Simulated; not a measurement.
# AlGeNH5F at 2 levels of theory: results, times and hardware

AlGeNH5F has 9 atoms, and is taken here as neutral and with spin multiplicity 1. A run at the r²SCAN-D4/def2-SVP level (103 basis functions) needed 2.1 s, on 2 threads of an Arm Neoverse V1. Every run below took under ten seconds.

Neighbour distances include: Al–Ge 2.66 Å, Ge–F 2.20 Å, Al–F 1.75 Å, Al–N 1.77 Å. Single points, run with an electronic-structure code. Each one ran with 2 threads of an Arm Neoverse V1.
- r²SCAN-D4 (def2-SVP, 103 functions; no search from other starts): 2.1 s; energy −2476.52727 hartree
- HF (STO-3G, 42 functions): 0.22 s; energy −2445.43319 hartree

No ratio is drawn from the two times, since the runs differ in settings.

The r²SCAN-D4/def2-SVP run was launched with `dft run input.yaml --threads 2 --pin off --max-ram 4350MiB --events-out events.jsonl --progress --plain --runs-dir runs`.

Times are wall-clock times, each measured once on a host shared with other jobs, which makes it rough. The program was a development build of December 2026, and later builds may differ in speed. Unless noted, its times include a search for a lower state from other starts. Results belong to these settings; their convergence is not shown here.
